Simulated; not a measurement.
# Timings for GaAlSnH2F2: MP2 and CCSD(T)

GaAlSnH2F2 has 7 atoms, and is taken here as neutral and with spin multiplicity 1. A run at the CCSD(T)/def2-SVP level (114 basis functions) took 13 s, on 2 threads of an Intel Xeon 6975P-C (Granite Rapids).

Neighbour distances include: Al–Sn 2.76 Å, Ga–Al 2.96 Å, Ga–F 2.17 Å, Al–F 1.79 Å. Single points, run with an electronic-structure code. Settings: core potential. Each one ran with 2 threads of an Intel Xeon 6975P-C (Granite Rapids).

| Method | Basis | Energy (hartree) | Correlation energy (hartree) | Wall time | Notes |
| --- | --- | --- | --- | --- | --- |
| MP2 | def2-TZVPP (230 functions) | −2579.91139 | −1.10199 | 6.9 s | 20 frozen orbitals |
| CCSD(T) | def2-SVP (114 functions) | −2578.99135 | −0.77133 | 13 s | 20 frozen orbitals |

No cost ratio is given, since the runs differ in settings.

The CCSD(T)/def2-SVP run was launched with `dft run input.yaml --threads 2 --pin off --max-ram 4350MiB --events-out events.jsonl --progress --plain --runs-dir runs`.

Times are wall-clock times, each measured once on a shared host, where other jobs can slow it. The times of the program are those of a development build of December 2026. Unless noted, its times include a search for a lower state from other starts. Results belong to these settings; their convergence is not shown here.
